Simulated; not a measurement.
# Timings for KSnH2OF: HF and r²SCAN

KSnH2OF has 6 atoms, and is taken here as neutral and with spin multiplicity 1. A run at the r²SCAN-D4/def2-SVP level (88 basis functions) took 2.5 s, on 2 threads of an Arm Neoverse V1. Every run below took under ten seconds.

Neighbour distances include: K–Sn 3.23 Å, Sn–F 2.13 Å, Sn–O 2.16 Å, K–O 2.40 Å. Single points, run with an electronic-structure code. Each one ran with 2 threads of an Arm Neoverse V1.

| Method | Basis | Energy (hartree) | Wall time | Notes |
| --- | --- | --- | --- | --- |
| r²SCAN-D4 | def2-SVP (88 functions) | −990.28599 | 2.5 s | no search from other starts; core potential |
| HF | STO-3G (52 functions) | −6729.33063 | 0.50 s |  |

No cost ratio is given, since the runs differ in settings.

The r²SCAN-D4/def2-SVP run was launched with `dft run input.yaml --threads 2 --pin off --max-ram 4350MiB --events-out events.jsonl --progress --plain --runs-dir runs`.

Each time is the wall time of a single run on a shared host, where other jobs can slow it. The times of the program are those of a development build of December 2026. Unless noted, its times include a search for a lower state from other starts. The results hold for the settings shown, and need not be converged.
